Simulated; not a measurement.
# C3H5NSSi: results and run times by method

C3H5NSSi (SMILES [SiH3]c1cncs1) has 11 atoms, and is taken here as neutral and with spin multiplicity 1. A run at the CCSD(T)/def2-SVP level (117 basis functions) took 7.5 s, on 2 threads of an Intel Xeon 6975P-C (Granite Rapids). Every run below took under ten seconds.

Neighbour distances include: C–S 1.74 Å, Si–C 1.87 Å, C–N 1.30 to 1.37 Å, C–C 1.38 Å. Single points, run with an electronic-structure code. Each run used 2 threads of an Intel Xeon 6975P-C (Granite Rapids).

| Method | Basis | Energy (hartree) | Correlation energy (hartree) | HOMO–LUMO gap (eV) | Dipole (D) | Wall time | Notes |
| --- | --- | --- | --- | --- | --- | --- | --- |
| PBE0 | def2-SVPD (171 functions) | −858.96085 | – | 6.17 | 1.12 | 3.9 s | also forces |
| MP2 | def2-TZVPP (278 functions) | −858.46757 | −0.97249 | – | – | 6.3 s | 14 frozen orbitals |
| CCSD(T) | def2-SVP (117 functions) | −857.92445 | −0.86577 | – | – | 7.5 s | 14 frozen orbitals |

No ratio to PBE0/def2-SVPD is drawn for MP2/def2-TZVPP or CCSD(T)/def2-SVP, since the runs differ in settings.

Another geometry was used too. Neighbour distances include: C–S 1.73 to 1.74 Å, Si–C 1.87 Å, C–N 1.28 to 1.35 Å, C–C 1.37 Å. Single point, run with an electronic-structure code. Settings: def2-SVP (117 functions); no search from other starts. r²SCAN-D4 took 1.4 s on 2 threads of an Intel Xeon 6975P-C (Granite Rapids). Result: energy −859.25722 hartree, HOMO–LUMO gap 4.76 eV.

The CCSD(T)/def2-SVP run was launched with `dft run input.yaml --threads 2 --pin off --max-ram 5220MiB --events-out events.jsonl --progress --plain --runs-dir runs`.

Times are wall-clock times, each measured once on a host shared with other jobs, which makes it rough. The times of the program are those of a development build of December 2026. Unless noted, its times include a search for a lower state from other starts. The results hold for the settings shown, and need not be converged.
